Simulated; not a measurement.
# How long does RPA@PBE take for C3H15ErSi3?

C3H15ErSi3 has 22 atoms, and is taken here as neutral and with spin multiplicity 4, which need not be its ground state. A run at the RPA@PBE/def2-SVP level (252 basis functions) took 2.7 min, on 4 threads of an Intel Xeon at 2.5 GHz, building on an earlier run.

Neighbour distances include: Er–Si 3.04 to 3.55 Å, Er–C 2.35 to 2.39 Å, Si–C 1.84 to 1.87 Å, Er–H 2.39 Å. Single points, run with an electronic-structure code. Settings: unrestricted; no search from other starts; core potential; started from an earlier run. Each run used 4 threads of an Intel Xeon at 2.5 GHz.

| Method | Basis | Energy (hartree) | Correlation energy (hartree) | Dipole (D) | Wall time | Notes |
| --- | --- | --- | --- | --- | --- | --- |
| PBE-D4 | def2-SVP (252 functions) | −2006.40275 | – | – | 92 s |  |
| r²SCAN-D4 | def2-TZVP (390 functions) | −2006.85031 | – | – | 7.6 min |  |
| HF | def2-TZVP (390 functions) | −2001.66305 | – | 3.03 | 9.2 min | also forces |
| PBE0-D4 | def2-SVP (252 functions) | −2006.27627 | – | – | 3.1 min |  |
| MP2 | def2-SVP (252 functions) | −2003.05284 | −1.85024 | – | 3.5 min | 22 frozen orbitals |
| RPA@PBE | def2-SVP (252 functions) | −2003.80460 | −2.83117 | – | 2.7 min | 22 frozen orbitals |

No ratio to PBE-D4/def2-SVP is drawn for the higher levels, because of different settings or a start from an earlier run.

The RPA@PBE/def2-SVP run was launched with `dft run in.yaml --threads 4 --pin off --events-out ev --progress --plain --max-ram 6963MiB`.

Each time is the wall time of a single run on a host shared with other jobs, which makes it rough. The program was a development build of December 2026, and later builds may differ in speed. Results belong to these settings; their convergence is not shown here.
